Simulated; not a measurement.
# How long does r²SCAN take for CuAl4?

The system is a crystal of composition CuAl4. A run at the r²SCAN level (5 atoms, 18×18×18 k mesh) finished in 4.4 min, on 1 thread of an Intel Xeon at 2.7 GHz. Every run below took under five minutes.

Cell: 5 atoms, space group I4/mmm, edges of 9.764 Å, angles of 163.3°, 163.3° and 23.7°, 15.34 Å³ per atom. Single points with forces and stress, computed with an electronic-structure code. Settings: no spin polarisation.

| Method | Basis | k mesh | Gap (eV) | Pressure (GPa) | Largest force (eV/Å) | Wall time | Hardware | Notes |
| --- | --- | --- | --- | --- | --- | --- | --- | --- |
| PBE | PAW, 420 eV | 8×8×8 | none | 0.1 | 0.238 | 2.5 s | 1 thread, Intel Xeon 6975P-C (Granite Rapids) |  |
| PBEsol | PAW, 420 eV | 18×18×18 | none | −2.5 | 0.148 | 79 s | 1 thread, Intel Xeon 6975P-C (Granite Rapids) | also bands on a path, DOS, Bader charges and populations |
| r²SCAN | PAW, 500 eV | 18×18×18 | none | −3.3 | 0.071 | 4.4 min | 1 thread, Intel Xeon at 2.7 GHz | also bands on a path, DOS, Bader charges, populations and fields on a grid |

No ratio to PBE is drawn for r²SCAN, since the runs differ in hardware and settings.

The r²SCAN run was launched with `dft run input.yaml --threads 1 --pin off --max-ram 2560MiB --backend cpu --events-out ev --progress --plain --runs-dir out`.

Times are wall-clock times, each measured once on a host shared with other jobs, which makes it rough. The times of the program are those of a development build of December 2026. Results belong to these settings; their convergence is not shown here.
